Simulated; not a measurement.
# What r²SCAN and PBE0 cost for C3H7O2

C3H7O2 (SMILES CC[C+](O)O) has 12 atoms, and is taken here with a charge of +1 and with spin multiplicity 3, which need not be its ground state. A run at the PBE0/def2-TZVPD level (254 basis functions) needed 63 s, on 2 threads of an Intel Xeon at 2.5 GHz (Skylake/Cascade Lake).

Neighbour distances: C–O 1.28 to 1.29 Å, C–C 1.48 to 1.52 Å, O–H 0.98 Å, C–H 1.10 to 1.11 Å. Single point, computed with an electronic-structure code. Settings: def2-TZVPD (254 functions); unrestricted. PBE0 took 63 s on 2 threads of an Intel Xeon at 2.5 GHz (Skylake/Cascade Lake). Result: energy −268.29234 hartree.

Another geometry was used too. Neighbour distances: C–O 1.27 to 1.29 Å, C–C 1.47 to 1.55 Å, O–H 0.97 to 0.98 Å, C–H 1.09 Å. Single point, run with an electronic-structure code. Settings: def2-SVP (105 functions); unrestricted; no search from other starts. r²SCAN-D4 took 5.4 s on 2 threads of an Intel Xeon at 2.5 GHz (Skylake/Cascade Lake). Result: energy −268.14118 hartree.

The PBE0/def2-TZVPD run was launched with `dft run input.yaml --threads 2 --pin off --max-ram 4350MiB --events-out events.jsonl --progress --plain --runs-dir runs`.

Times are wall-clock times, each measured once on a shared host, where other jobs can slow it. The program was a development build of December 2026, and later builds may differ in speed. Unless noted, its times include a search for a lower state from other starts. Results belong to these settings; their convergence is not shown here.
